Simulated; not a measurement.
# CdGa2Te4: results and run times by method

The system is a crystal of composition CdGa2Te4. A relaxation of cell and atoms at the r²SCAN+rVV10 level (7 atoms, 4×6×4 k mesh) took 2.3 min, on 4 threads of an Arm Neoverse V1. Every run below took under ten minutes.

Starting cell: 7 atoms, space group P2/m, edges of 6.895, 3.970 and 7.383 Å, angles of 90°, 107.8° and 90°, 27.50 Å³ per atom. Relaxation of cell and atoms, run with an electronic-structure code. Settings: plane waves to 500 eV with PAW; a 4×6×4 k mesh; no spin polarisation. r²SCAN+rVV10 took 2.3 min on 4 threads of an Arm Neoverse V1. Result: relaxed volume 27.98 Å³/atom, no gap.

Starting cell: 7 atoms, space group P1, edges of 6.905, 3.954 and 7.345 Å, angles of 89.8°, 108.3° and 89.5°, 27.21 Å³ per atom. Relaxation of cell and atoms, computed with an electronic-structure code. Further output: fields on a grid. Settings: plane waves to 420 eV with PAW; a 4×4×4 k mesh; no spin polarisation. PBEsol took 5.5 min on 4 threads of an Arm Neoverse V1. Result: relaxed volume 27.43 Å³/atom, no gap.

The r²SCAN+rVV10 run was launched with `dft run input.yaml --threads 4 --pin off --max-ram 4608MiB --backend cpu --events-out ev --progress --plain --runs-dir out`.

Each time is the wall time of a single run on a shared host, where other jobs can slow it. The program was a development build of December 2026, and later builds may differ in speed. The results hold for the settings shown, and need not be converged.
